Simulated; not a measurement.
The cost of calculations on C3H8OZn

C3H8OZn (SMILES C[CH]1C[OH+][ZnH-]1) has 13 atoms, and is taken here as neutral and with spin multiplicity 1. A run at the r²SCAN-D4/def2-SVP level (127 basis functions) took 3.3 s, on 2 threads of an Arm Neoverse V1.

Neighbour distances include: Zn–O 2.20 Å, Zn–C 2.03 Å, C–O 1.44 Å, C–C 1.53 Å. Single points, computed with an electronic-structure code. Each run used 2 threads of an Arm Neoverse V1.

Method     Basis                     Energy (hartree)  Wall time  Notes
r²SCAN-D4  def2-SVP (127 functions)  −1973.19072       3.3 s      no search from other starts
HF         STO-3G (46 functions)     −1947.88506       1.9 s

No cost ratio is given, since the runs differ in settings.

The r²SCAN-D4/def2-SVP run was launched with:
    dft run input.yaml --threads 2 --pin off --max-ram 4350MiB --events-out events.jsonl --progress --plain --runs-dir runs

Times are wall-clock times, each measured once on a shared host, where other jobs can slow it. The times of the program are those of a development build of December 2026. Unless noted, its times include a search for a lower state from other starts. Results belong to these settings; their convergence is not shown here.
